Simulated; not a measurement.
# What PBE and CCSD(T) cost for NiSi4

NiSi4 has 5 atoms, and is taken here with a charge of +1 and with spin multiplicity 2. A run at the CCSD(T)/def2-SVP level (103 basis functions) finished in 45 s, on 4 threads of an Arm Neoverse V1, building on an earlier run.

Neighbour distances: Ni–Si 2.17 to 2.46 Å, Si–Si 2.27 to 2.36 Å. Single points, computed with an electronic-structure code. Settings: unrestricted; no search from other starts; started from an earlier run. Each run used 4 threads of an Arm Neoverse V1.

| Method | Basis | Energy (hartree) | Correlation energy (hartree) | Wall time | Notes |
| --- | --- | --- | --- | --- | --- |
| BLYP-D4 | def2-TZVP (193 functions) | −2666.18035 | – | 5.5 s |  |
| PBE-D4 | def2-TZVP (193 functions) | −2665.26152 | – | 6.0 s | also forces |
| r²SCAN-D4 | def2-TZVP (193 functions) | −2665.92015 | – | 17 s |  |
| PBE0-D4 | def2-TZVP (193 functions) | −2665.29655 | – | 30 s |  |
| r²SCANh-D4 | def2-TZVP (193 functions) | −2665.87167 | – | 44 s |  |
| ωB97X-V | def2-TZVP (193 functions) | −2665.62053 | – | 73 s |  |
| MP2 | def2-TZVP (193 functions) | −2663.24870 | −1.05805 | 22 s | 25 frozen orbitals |
| CCSD(T) | def2-SVP (103 functions) | −2662.39408 | −0.81303 | 45 s | 25 frozen orbitals |

No ratio to PBE-D4/def2-TZVP is drawn for the higher levels, since the runs differ in settings. ⟨S²⟩ of the unrestricted determinant reaches 1.74, against 0.75 for a pure spin state. The T1 diagnostic reaches 0.098, so coupled cluster is less dependable here than usual.

The CCSD(T)/def2-SVP run was launched with `dft run in.yaml --threads 4 --pin off --events-out ev --progress --plain --max-ram 8704MiB`.

Each time is the wall time of a single run on a shared host, where other jobs can slow it. The program was a development build of December 2026, and later builds may differ in speed. The results hold for the settings shown, and need not be converged.
